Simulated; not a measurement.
# What PBE and CCSD(T) cost for PbCl2

PbCl2 has 3 atoms, and is taken here with a charge of +1 and with spin multiplicity 2. A run at the CCSD(T)/def2-TZVPP level (134 basis functions) needed 9.0 s, on 4 threads of an Arm Neoverse V2, building on an earlier run. Every run below took under ten seconds.

Neighbour distances: Pb–Cl 2.54 Å. Single points, computed with an electronic-structure code. Settings: unrestricted; core potential; started from an earlier run. Hardware for each run: 4 threads of an Arm Neoverse V2.

| Method | Basis | Energy (hartree) | Correlation energy (hartree) | Wall time | Notes |
| --- | --- | --- | --- | --- | --- |
| BLYP-D4 | def2-TZVP (124 functions) | −1113.05713 | – | 1.6 s | no search from other starts |
| PBE-D4 | def2-TZVP (124 functions) | −1112.73099 | – | 1.4 s | no search from other starts |
| r²SCAN-D4 | def2-TZVP (124 functions) | −1113.09374 | – | 3.8 s | no search from other starts; also forces |
| B3LYP-D4 | def2-TZVP (124 functions) | −1113.16518 | – | 2.0 s | no search from other starts |
| HSE06-D4 | def2-TZVP (124 functions) | −1112.74498 | – | 2.1 s | no search from other starts |
| PBE0-D4 | def2-TZVP (124 functions) | −1112.76052 | – | 6.0 s |  |
| PBE-QIDH | def2-TZVP (124 functions) | −1112.35323 | – | 2.9 s | 14 frozen orbitals; no search from other starts |
| MP2 | def2-TZVP (124 functions) | −1111.37235 | −0.73880 | 1.5 s | 14 frozen orbitals; no search from other starts |
| RPA@PBE | def2-TZVP (124 functions) | −1111.66572 | −1.08187 | 2.2 s | 14 frozen orbitals; no search from other starts |
| CCSD(T) | def2-TZVPP (134 functions) | −1111.40964 | −0.77593 | 9.0 s | 14 frozen orbitals; no search from other starts |

No ratio to PBE-D4/def2-TZVP is drawn for the higher levels, because of different settings or a start from an earlier run.

The CCSD(T)/def2-TZVPP run was launched with `dft run in.yaml --threads 4 --pin off --events-out ev --progress --plain --max-ram 3916MiB`.

Times are wall-clock times, each measured once on a shared host, where other jobs can slow it. The program was a development build of December 2026, and later builds may differ in speed. Unless noted, its times include a search for a lower state from other starts. The results hold for the settings shown, and need not be converged.
